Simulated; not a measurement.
# How long does r²SCAN take for C5H3N3O?

C5H3N3O (SMILES N#Cc1nc(C=N)co1) has 12 atoms, and is taken here as neutral and with spin multiplicity 1. A run at the r²SCAN-D4/def2-SVP level (141 basis functions) finished in 2.4 s, on 4 threads of an Arm Neoverse V1.

Neighbour distances include: C–O 1.33 to 1.35 Å, C–N 1.14 to 1.36 Å, C–C 1.38 to 1.45 Å, N–H 1.02 Å. Single points, run with an electronic-structure code. Hardware for each run: 4 threads of an Arm Neoverse V1.
- r²SCAN-D4 (def2-SVP, 141 functions; no search from other starts): 2.4 s; energy −431.19615 hartree
- HF (STO-3G, 48 functions): 0.26 s; energy −423.74474 hartree

No cost ratio is given, since the runs differ in settings.

The r²SCAN-D4/def2-SVP run was launched with `dft run input.yaml --threads 4 --pin off --max-ram 7830MiB --events-out events.jsonl --progress --plain --runs-dir runs`.

Times are wall-clock times, each measured once on a host shared with other jobs, which makes it rough. The times of the program are those of a development build of December 2026. Unless noted, its times include a search for a lower state from other starts. Results belong to these settings; their convergence is not shown here.
